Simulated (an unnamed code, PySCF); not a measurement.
# The cost of calculations on C2H7GaO

C2H7GaO has 11 atoms, and is taken here as neutral and with spin multiplicity 1. A run at the CCSD(T)/def2-TZVP level (183 basis functions) took 91 s in the unnamed code, on 4 threads of an Intel Xeon at 2.5 GHz, building on an earlier run.

Neighbour distances include: Ga–O 1.79 Å, C–O 1.41 Å, C–C 1.52 Å, Ga–H 1.55 to 1.56 Å. Single points, computed with the unnamed code. Settings: no search from other starts. Hardware for each run: 4 threads of an Intel Xeon at 2.5 GHz.

| Method | Basis | Energy (hartree) | Correlation energy (hartree) | HOMO–LUMO gap (eV) | Wall time | Notes |
| --- | --- | --- | --- | --- | --- | --- |
| LDA | def2-TZVP (183 functions) | −2076.22545 | – | 4.36 | 4.7 s | started from an earlier run |
| PBE-D4 | def2-TZVP (183 functions) | −2080.08244 | – | 4.45 | 7.0 s | started from an earlier run |
| r²SCAN-D4 | def2-TZVP (183 functions) | −2080.46833 | – | 5.00 | 8.0 s | started from an earlier run |
| HF | 6-31G (68 functions) | −2077.53215 | – | 12.60 | 2.2 s |  |
| B3LYP-D4 | def2-TZVP (183 functions) | −2080.63759 | – | 6.13 | 7.0 s | started from an earlier run |
| HSE06-D4 | def2-TZVP (183 functions) | −2080.12603 | – | 5.85 | 8.6 s | started from an earlier run |
| r²SCAN0-D4 | def2-TZVP (183 functions) | −2080.42321 | – | 7.00 | 11 s | started from an earlier run |
| RPA@PBE | def2-TZVP (183 functions) | −2079.22522 | −1.30379 | – | 13 s | 12 frozen orbitals; started from an earlier run |
| CCSD(T) | def2-TZVP (183 functions) | −2078.85617 | −0.86826 | – | 91 s | 12 frozen orbitals; started from an earlier run |

No ratio to PBE-D4/def2-TZVP is drawn for the higher levels, because of a start from an earlier run.

Another geometry was used too. Neighbour distances include: Ga–O 1.78 Å, C–O 1.40 Å, C–C 1.51 Å, Ga–H 1.56 Å. Single points with forces, computed with PySCF 2.14.0. Each one ran with 1 thread of an Intel Xeon at 2.7 GHz.

| Method | Basis | Energy (hartree) | Correlation energy (hartree) | HOMO–LUMO gap (eV) | Dipole (D) | Notes |
| --- | --- | --- | --- | --- | --- | --- |
| TPSS | 6-31G** (109 functions) | −2080.24286 | – | 4.64 | 1.27 |  |
| HF | def2-SVP (109 functions) | −2077.55950 | – | 13.01 | 1.49 |  |
| PBE0 | def2-SVP (109 functions) | −2079.70478 | – | 6.64 | 1.30 |  |
| MP2 | def2-SVP (109 functions) | −2078.25175 | −0.69225 | – | – | 12 frozen orbitals |

No ratio to TPSS/6-31G** is drawn for PBE0/def2-SVP or MP2/def2-SVP, since the runs differ in settings.

The CCSD(T)/def2-TZVP run was launched with `dft run in.yaml --threads 4 --pin off --events-out ev --progress --plain --max-ram 3916MiB`.

Each time is the wall time of a single run on a host shared with other jobs, which makes it rough. The times of the unnamed code are those of a development build of December 2026. Results belong to these settings; their convergence is not shown here.
